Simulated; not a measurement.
# How long does CCSD(T) take for C4H2FN?

C4H2FN (SMILES N#CCC#CF) has 8 atoms, and is taken here as neutral and with spin multiplicity 1. A run at the CCSD(T)/def2-SVP level (94 basis functions) needed 22 s, on 2 threads of an AMD EPYC (Zen 3).

Neighbour distances: C–F 1.27 Å, C–N 1.16 Å, C–C 1.21 to 1.47 Å, C–H 1.11 Å. Single points, computed with an electronic-structure code. Each run used 2 threads of an AMD EPYC (Zen 3).

| Method | Basis | Energy (hartree) | Correlation energy (hartree) | Wall time | Notes |
| --- | --- | --- | --- | --- | --- |
| MP2 | def2-TZVPP (214 functions) | −307.57200 | −1.04159 | 14 s | 6 frozen orbitals |
| CCSD(T) | def2-SVP (94 functions) | −307.06743 | −0.89789 | 22 s | 6 frozen orbitals |

No ratio is drawn from the two times, since the runs differ in settings.

Another geometry was used too. Neighbour distances: C–F 1.29 Å, C–N 1.14 Å, C–C 1.19 to 1.45 Å, C–H 1.10 Å. Single point, computed with an electronic-structure code. Settings: def2-SVP (94 functions); no search from other starts. r²SCAN-D4 took 6.0 s on 2 threads of an AMD EPYC (Zen 3). Result: energy −307.69259 hartree, HOMO–LUMO gap 7.03 eV.

The CCSD(T)/def2-SVP run was launched with `dft run input.yaml --threads 2 --pin off --max-ram 5220MiB --events-out events.jsonl --progress --plain --runs-dir runs`.

Times are wall-clock times, each measured once on a shared host, where other jobs can slow it. The program was a development build of December 2026, and later builds may differ in speed. Unless noted, its times include a search for a lower state from other starts. Results belong to these settings; their convergence is not shown here.
